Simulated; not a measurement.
What PBE and PBE0 cost for Ga3H4

Ga3H4 has 7 atoms, and is taken here with a charge of −1 and with spin multiplicity 1. A run at the PBE0-D4/def2-TZVPD level (198 basis functions) took 3.1 s, on 4 threads of an Arm Neoverse V2. Every run below took under ten seconds.

Neighbour distances: Ga–Ga 2.46 to 2.67 Å, Ga–H 1.57 to 1.80 Å. Single points, computed with an electronic-structure code. Settings: def2-TZVPD (198 functions); no search from other starts. Hardware for each run: 4 threads of an Arm Neoverse V2.

Method     Energy (hartree)  HOMO–LUMO gap (eV)  Wall time  Notes
PBE-D4     −5776.12101       0.48                2.1 s      started from an earlier run
r²SCAN-D4  −5776.96215       0.71                4.2 s      started from an earlier run
PBE0-D4    −5776.23548       1.78                3.1 s

No ratio to PBE-D4 is drawn for r²SCAN-D4 or PBE0-D4, because of different settings or a start from an earlier run. The highest filled level lies above zero in at least one run, where the extra charge is then held only by the finite basis.

The PBE0-D4 run was launched with:
    dft run in.yaml --threads 4 --pin off --events-out ev --progress --plain --max-ram 4787MiB

Times are wall-clock times, each measured once on a host shared with other jobs, which makes it rough. The times of the program are those of a development build of December 2026. The results hold for the settings shown, and need not be converged.
